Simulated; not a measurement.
# Timings for Eu2BN2Br: PBE, r²SCAN and more

The system is a crystal of composition Eu2BN2Br. A relaxation of cell and atoms at the r²SCAN level (6 atoms, 6×6×6 k mesh) finished in 44 s, on 8 threads of an Arm Neoverse V2. Every run below took under five minutes.

Starting cell: 6 atoms, space group R-3m, edges of 9.249 Å, angles of 25.4°, 21.42 Å³ per atom. Relaxations of cell and atoms, computed with an electronic-structure code. Further output: populations. Settings: spin-polarised.
- PBE+U (plane waves to 420 eV with PAW; 9×9×9 mesh; U = 6 eV on Eu; also fields on a grid): 2.0 min on 8 threads of an Intel Xeon Platinum 8175M (Skylake); relaxed volume 21.71 Å³/atom, gap 1.76 eV, net moment 14.00 μB
- PBEsol (plane waves to 420 eV with PAW; 9×9×9 mesh): 89 s on 8 threads of an Arm Neoverse V1; relaxed volume 19.76 Å³/atom, no gap, net moment 13.99 μB
- r²SCAN (plane waves to 500 eV with PAW; 6×6×6 mesh): 44 s on 8 threads of an Arm Neoverse V2; relaxed volume 20.74 Å³/atom, gap 0.14 eV, net moment 14.00 μB

No ratio to PBE+U is drawn for r²SCAN, since the runs differ in hardware and settings.

The r²SCAN run was launched with `dft run input.yaml --threads 8 --pin off --max-ram 14336MiB --backend cpu --events-out ev --progress --plain --runs-dir out`.

Times are wall-clock times, each measured once on a shared host, where other jobs can slow it. The program was a development build of December 2026, and later builds may differ in speed. With spin, its times can include a search for a lower state. Gaps are read on the k mesh, which can miss the band edges. Some runs may not have reached the lowest state. The results hold for the settings shown, and need not be converged.
